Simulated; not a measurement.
# What PBE and r²SCAN cost for Ru2B

The system is a crystal of composition Ru2B. A run at the r²SCAN level (12 atoms, 6×8×6 k mesh) needed 96 s, on 1 thread of an Intel Xeon at 2.7 GHz.

Cell: 12 atoms, space group Pnma, edges of 5.530, 3.788 and 6.503 Å, angles of 90°, 11.35 Å³ per atom. Single points with forces and stress, run with an electronic-structure code. Settings: a 6×8×6 k mesh; no spin polarisation. Each run used 1 thread of an Intel Xeon at 2.7 GHz.
- PBE (plane waves to 420 eV with PAW; also bands on a path, DOS and populations): 3.6 min; no gap, pressure 0.0 GPa, largest force 0.001 eV/Å
- r²SCAN (plane waves to 500 eV with PAW): 96 s; no gap, pressure −5.0 GPa, largest force 0.095 eV/Å

No ratio is drawn from the two times, since the runs differ in settings.

The r²SCAN run was launched with `dft run input.yaml --threads 1 --pin off --max-ram 2560MiB --backend cpu --events-out ev --progress --plain --runs-dir out`.

Times are wall-clock times, each measured once on a host shared with other jobs, which makes it rough. The program was a development build of December 2026, and later builds may differ in speed. Results belong to these settings; their convergence is not shown here.
